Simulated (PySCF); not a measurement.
# Timings for C8H6Se: ωB97X-D and PBE0

C8H6Se (SMILES c1ccc2[se]ccc2c1) has 15 atoms, and is taken here as neutral and with spin multiplicity 1. A run at the PBE0/def2-SVP level (174 basis functions) finished in 12 s in PySCF, on 1 thread of an Arm Neoverse V2.

Neighbour distances: C–Se 1.87 to 1.88 Å, C–C 1.35 to 1.43 Å, C–H 1.08 Å. NMR calculation, run with PySCF 2.14.0 (with in-house routines). Settings: pcSseg-1 (207 functions); density fitting; continuum solvent, benzene. ωB97X-D took 43 s on 1 thread of an Arm Neoverse V2. Result: mean C shielding 48.7 ppm, mean H shielding 23.88 ppm, HOMO–LUMO gap 8.74 eV.

The geometry is the same as above. Single point, computed with PySCF 2.14.0 (with in-house routines). Settings: def2-SVP (174 functions); density fitting; continuum solvent, benzene. PBE0 took 12 s on 1 thread of an Arm Neoverse V2. Result: energy −2708.85505 hartree, HOMO–LUMO gap 5.43 eV, dipole 0.51 D.

Times are wall-clock times, each measured once on a host shared with other jobs, which makes it rough. The results hold for the settings shown, and need not be converged.
